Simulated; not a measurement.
What PBE and CCSD(T) cost for LiAlH2O

LiAlH2O (SMILES [Li][O][AlH2]) has 5 atoms, and is taken here as neutral and with spin multiplicity 1. A run at the CCSD(T)/def2-TZVPP level (120 basis functions) needed 3.0 s, on 2 threads of an Arm Neoverse V2.

Neighbour distances: Al–O 1.66 Å, Li–O 1.62 Å, Al–H 1.60 Å. Single points, computed with an electronic-structure code. Settings: def2-TZVPP (120 functions). Each run used 2 threads of an Arm Neoverse V2.

Method     Energy (hartree)  Correlation energy (hartree)  HOMO–LUMO gap (eV)  Wall time  Notes
PBE-D4     −326.24933        –                             –                   0.60 s
r²SCAN-D4  −326.42366        –                             –                   1.6 s
B3LYP-D4   −326.53508        –                             –                   0.80 s
PBE0-D4    −326.27437        –                             5.32                0.80 s
ωB97M-V    −326.44473        –                             –                   3.3 s
CCSD(T)    −325.91273        −0.39962                      –                   3.0 s      6 frozen orbitals

On like hardware and at like settings, ωB97M-V took about 2.0 times as long as r²SCAN-D4, and CCSD(T) about 1.8 times. No ratio to r²SCAN-D4 is drawn for B3LYP-D4 or PBE0-D4, because of a very short run.

The CCSD(T) run was launched with:
    dft run in.yaml --threads 2 --pin off --events-out ev --progress --plain --max-ram 4352MiB

Times are wall-clock times, each measured once on a host shared with other jobs, which makes it rough. The program was a development build of December 2026, and later builds may differ in speed. Unless noted, its times include a search for a lower state from other starts. Results belong to these settings; their convergence is not shown here.
